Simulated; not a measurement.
# How long does r²SCAN take for Sc2PdCu?

The system is a crystal of composition Sc2PdCu. A relaxation of cell and atoms at the r²SCAN level (4 atoms, 12×12×12 k mesh) finished in 1.7 min, on 1 thread of an Arm Neoverse V1. Every run below took under five minutes.

Starting cell: 4 atoms, space group Fm-3m, edges of 4.627 Å, angles of 60°, 17.51 Å³ per atom. Relaxations of cell and atoms, run with an electronic-structure code. Settings: a 12×12×12 k mesh; no spin polarisation.

| Method | Basis | Relaxed volume (Å³/atom) | Gap (eV) | Wall time | Hardware |
| --- | --- | --- | --- | --- | --- |
| PBE | PAW, 420 eV | 17.82 | none | 23 s | 1 thread, AMD EPYC 9R14 (Zen 4) |
| r²SCAN | PAW, 500 eV | 17.46 | none | 1.7 min | 1 thread, Arm Neoverse V1 |

No ratio is drawn from the two times, since the runs differ in hardware and settings.

The r²SCAN run was launched with `dft run input.yaml --threads 1 --pin off --max-ram 2560MiB --backend cpu --events-out ev --progress --plain --runs-dir out`.

Each time is the wall time of a single run on a shared host, where other jobs can slow it. The times of the program are those of a development build of December 2026. Results belong to these settings; their convergence is not shown here.
